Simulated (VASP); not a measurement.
What PBE and r²SCAN cost for CoOBr

The system is a crystal of composition CoOBr. A run at the r²SCAN level (6 atoms, 7×8×3 k mesh) took 11 min in VASP, with 1 MPI rank on an Intel Xeon.

Cell: 6 atoms, space group Pmmn, edges of 3.742, 3.446 and 8.428 Å, angles of 90°, 18.11 Å³ per atom. Single point with forces, stress and populations, run with VASP 6.6.1. Settings: plane waves to 600 eV with PAW (Br, Co, O); a 5×5×2 k mesh; noncollinear spin. PBE+SOC took 40 min with 1 MPI rank on an AMD EPYC (Zen 5). Result: pressure −8.1 GPa, largest force 0.909 eV/Å.

The forces show that the atoms are well away from equilibrium.

Another cell: 6 atoms, space group Pmmn, edges of 3.887, 3.393 and 8.134 Å, angles of 90°, 17.88 Å³ per atom. Single point with forces and stress, run with VASP 6.6.1. Settings: plane waves to 660 eV with PAW (Br, Co, O); a 7×8×3 k mesh; no spin polarisation. r²SCAN took 11 min with 1 MPI rank on an Intel Xeon. Result: gap 0.10 eV, pressure −14.6 GPa, largest force 2.037 eV/Å.

The forces show that the atoms are well away from equilibrium. The time of r²SCAN includes a first step with PBE, which took 3.2 min.

Each step of the r²SCAN run was launched with:
    mpirun -np 1 vasp_std > vasp.out

Times are wall-clock times, each measured once on a shared host, where other jobs can slow it. Gaps are read on the k mesh, which can miss the band edges. The results hold for the settings shown, and need not be converged.
